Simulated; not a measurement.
Timings for SiN3H7O: PBE, CCSD(T) and more

SiN3H7O (SMILES N[Si](N)(N)O) has 12 atoms, and is taken here as neutral and with spin multiplicity 1. A run at the CCSD(T)/def2-TZVPP level (264 basis functions) finished in 3.7 min, on 4 threads of an Arm Neoverse V1. Every run below took under five minutes.

Neighbour distances: Si–O 1.65 Å, Si–N 1.71 to 1.72 Å, O–H 0.96 Å, N–H 1.00 to 1.01 Å. Single points, run with an electronic-structure code. Each one ran with 4 threads of an Arm Neoverse V1.

Method     Basis                       Energy (hartree)  Correlation energy (hartree)  HOMO–LUMO gap (eV)  Dipole (D)  Wall time  Notes
LDA        def2-TZVPP (264 functions)  −530.41004        –                             5.35                –           1.2 s
revPBE-D4  def2-TZVPP (264 functions)  −533.35311        –                             5.31                –           2.0 s
B97M-V     def2-TZVPP (264 functions)  −533.35012        –                             5.89                –           8.0 s
r²SCAN-D4  def2-TZVPP (264 functions)  −533.32493        –                             6.33                1.41        4.7 s      also forces
HSE06-D4   def2-TZVPP (264 functions)  −533.06874        –                             6.82                –           3.4 s
PBE0-D4    def2-TZVPP (264 functions)  −533.08780        –                             7.59                –           2.9 s
ωB97X-V    def2-TZVPP (264 functions)  −533.35047        –                             11.92               –           8.5 s
B2PLYP     def2-TZVPP (264 functions)  −533.18050        –                             –                   –           6.0 s      9 frozen orbitals
MP2        def2-QZVPP (508 functions)  −532.62132        −1.08240                      –                   –           25 s       9 frozen orbitals
RPA@PBE    def2-TZVPP (264 functions)  −533.04705        −1.58452                      –                   –           7.0 s      9 frozen orbitals
CCSD(T)    def2-TZVPP (264 functions)  −532.58941        −1.07260                      –                   –           3.7 min    9 frozen orbitals

At the same numerical settings on the same kind of machine, B2PLYP/def2-TZVPP took about 4.8 times as long as LDA/def2-TZVPP, RPA@PBE/def2-TZVPP about 5.6 times and CCSD(T)/def2-TZVPP about 180 times. No ratio to LDA/def2-TZVPP is drawn for r²SCAN-D4/def2-TZVPP or MP2/def2-QZVPP, since the runs differ in settings.

Neighbour distances at the start: Si–O 1.68 Å, Si–N 1.82 Å, O–H 1.01 Å, N–H 1.06 Å. Geometry optimisations, computed with an electronic-structure code.

Method     Basis                  Energy (hartree)  Dipole (D)  Wall time  Hardware
PBE        6-31G (63 functions)   −532.74670        2.04        80 s       1 thread, Arm Neoverse N1
r²SCAN-D4  STO-3G (36 functions)  −526.51902        1.13        83 s       1 thread, Arm Neoverse V2
HF         6-31G (63 functions)   −531.20635        1.93        36 s       1 thread, Intel Xeon Platinum 8259CL (Cascade Lake)
PBE0-D4    6-31G* (93 functions)  −532.90973        1.68        89 s       1 thread, Arm Neoverse V2

No ratio to PBE/6-31G is drawn for r²SCAN-D4/STO-3G or PBE0-D4/6-31G*, since the runs differ in hardware and settings.

The CCSD(T)/def2-TZVPP run was launched with:
    dft run in.yaml --threads 4 --pin off --events-out ev --progress --plain --max-ram 10444MiB

Each time is the wall time of a single run on a host shared with other jobs, which makes it rough. The times of the program are those of a development build of December 2026. Unless noted, its times include a search for a lower state from other starts. The results hold for the settings shown, and need not be converged.
